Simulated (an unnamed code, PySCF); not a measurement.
# What r²SCAN and CCSD(T) cost for C4H7ClGe

C4H7ClGe (SMILES ClC1=C[CH2][GeH2][CH2]1) has 13 atoms, and is taken here as neutral and with spin multiplicity 1. A run at the CCSD(T)/def2-SVP level (141 basis functions) needed 30 s in the unnamed code, on 4 threads of an Arm Neoverse V1.

Neighbour distances include: Ge–C 1.99 Å, C–Cl 1.76 Å, C–C 1.34 to 1.51 Å, Ge–H 1.54 Å. Single points, computed with the unnamed code. Each one ran with 4 threads of an Arm Neoverse V1.

| Method | Basis | Energy (hartree) | Correlation energy (hartree) | Wall time | Notes |
| --- | --- | --- | --- | --- | --- |
| MP2 | def2-TZVPP (312 functions) | −2691.56776 | −1.10739 | 9.3 s | 18 frozen orbitals |
| CCSD(T) | def2-SVP (141 functions) | −2690.85837 | −0.99139 | 30 s | 18 frozen orbitals |

No cost ratio is given, since the runs differ in settings.

Another geometry was used too. Neighbour distances include: Ge–C 1.98 Å, C–Cl 1.74 Å, C–C 1.32 to 1.50 Å, Ge–H 1.50 Å. TDDFT calculation with polarisability, run with PySCF 2.14.0 (with in-house routines). Settings: def2-SVPD (201 functions); density fitting; PBE0 (6 singlets and 2 triplets). Result: lowest singlet excitation 6.15 eV, HOMO–LUMO gap 7.18 eV.

Another geometry was used too. Neighbour distances include: Ge–C 1.98 Å, C–Cl 1.73 Å, C–C 1.32 to 1.50 Å, Ge–H 1.50 Å. Single point, computed with the unnamed code. Settings: def2-SVP (141 functions); no search from other starts. r²SCAN-D4 took 2.3 s on 4 threads of an Arm Neoverse V1. Result: energy −2693.17400 hartree.

The CCSD(T)/def2-SVP run was launched with `dft run input.yaml --threads 4 --pin off --max-ram 7830MiB --events-out events.jsonl --progress --plain --runs-dir runs`.

Each time is the wall time of a single run on a shared host, where other jobs can slow it. The unnamed code was a development build of December 2026, and later builds may differ in speed. Unless noted, its times include a search for a lower state from other starts. Results belong to these settings; their convergence is not shown here.
